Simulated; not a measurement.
# PtPd2: results and run times by method

The system is a crystal of composition PtPd2. A relaxation of cell and atoms at the r²SCAN level (3 atoms, 16×16×16 k mesh) needed 2.6 min, on 1 thread of an Intel Xeon 6975P-C (Granite Rapids).

Starting cell: 3 atoms, space group Immm, edges of 2.771, 3.918 and 4.799 Å, angles of 114.1°, 106.8° and 90°, 15.04 Å³ per atom. Relaxation of cell and atoms, computed with an electronic-structure code. Settings: plane waves to 500 eV with PAW; a 16×16×16 k mesh; no spin polarisation. r²SCAN took 2.6 min on 1 thread of an Intel Xeon 6975P-C (Granite Rapids). Result: relaxed volume 15.01 Å³/atom, no gap.

Starting cell: 3 atoms, space group Immm, edges of 2.750, 3.889 and 4.763 Å, angles of 114.1°, 106.8° and 90°, 14.71 Å³ per atom. Relaxation of cell and atoms, computed with an electronic-structure code. Settings: plane waves to 420 eV with PAW; a 16×16×16 k mesh; no spin polarisation. PBEsol took 5.6 min on 1 thread of an AMD EPYC (Zen 3). Result: relaxed volume 14.67 Å³/atom, no gap.

The r²SCAN run was launched with `dft run input.yaml --threads 1 --pin off --max-ram 2560MiB --backend cpu --events-out ev --progress --plain --runs-dir out`.

Times are wall-clock times, each measured once on a host shared with other jobs, which makes it rough. The times of the program are those of a development build of December 2026. Results belong to these settings; their convergence is not shown here.
